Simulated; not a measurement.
# SnSi2H4Cl at 2 levels of theory: results, times and hardware

SnSi2H4Cl (SMILES [SiH2][Sn](=[SiH2])[Cl]) has 8 atoms, and is taken here as neutral and with spin multiplicity 2. A run at the r²SCAN-D4/def2-SVP level (100 basis functions) needed 5.4 s, on 2 threads of an Arm Neoverse V2. Every run below took under ten seconds.

Neighbour distances: Sn–Cl 2.43 Å, Sn–Si 2.63 Å, Si–H 1.47 to 1.48 Å. Single points, run with an electronic-structure code. Settings: unrestricted. Each run used 2 threads of an Arm Neoverse V2.
- r²SCAN-D4 (def2-SVP, 100 functions; no search from other starts; core potential): 5.4 s; energy −1255.55143 hartree
- HF (STO-3G, 58 functions): 1.0 s; energy −6991.39211 hartree

No cost ratio is given, since the runs differ in settings.

The r²SCAN-D4/def2-SVP run was launched with `dft run input.yaml --threads 2 --pin off --max-ram 4350MiB --events-out events.jsonl --progress --plain --runs-dir runs`.

Each time is the wall time of a single run on a shared host, where other jobs can slow it. The times of the program are those of a development build of December 2026. Unless noted, its times include a search for a lower state from other starts. Results belong to these settings; their convergence is not shown here.
